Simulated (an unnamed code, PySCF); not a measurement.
# What BHLYP cost for C2H3FSSe

C2H3FSSe (SMILES FC(=[Se])CS) has 8 atoms, and is taken here as neutral and with spin multiplicity 3, which need not be its ground state. A run at the BHLYP-D3(BJ)-ATM/def2-TZVPD level (244 basis functions) took 23 s in the unnamed code, on 4 threads of an AMD EPYC 7R43 (Zen 3).

Neighbour distances include: C–Se 1.75 Å, C–S 1.82 Å, C–F 1.32 Å, C–C 1.48 Å. Single point with forces, computed with the unnamed code. Settings: def2-TZVPD (244 functions); unrestricted. BHLYP-D3(BJ)-ATM took 23 s on 4 threads of an AMD EPYC 7R43 (Zen 3). Result: energy −2977.49457 hartree, dipole 1.98 D.

Another geometry was used too. Neighbour distances include: C–Se 1.75 Å, C–S 1.85 Å, C–F 1.33 Å, C–C 1.48 Å. Single point, computed with PySCF 2.14.0. Settings: aug-cc-pVDZ (159 functions); unrestricted; M06-2X. Result: energy −2977.43733 hartree, dipole 1.94 D.

The BHLYP-D3(BJ)-ATM/def2-TZVPD run was launched with `dft run in.yaml --threads 4 --pin off --events-out ev --progress --plain --max-ram 10444MiB`.

Times are wall-clock times, each measured once on a host shared with other jobs, which makes it rough. The unnamed code was a development build of December 2026, and later builds may differ in speed. Unless noted, its times include a search for a lower state from other starts. Results belong to these settings; their convergence is not shown here.
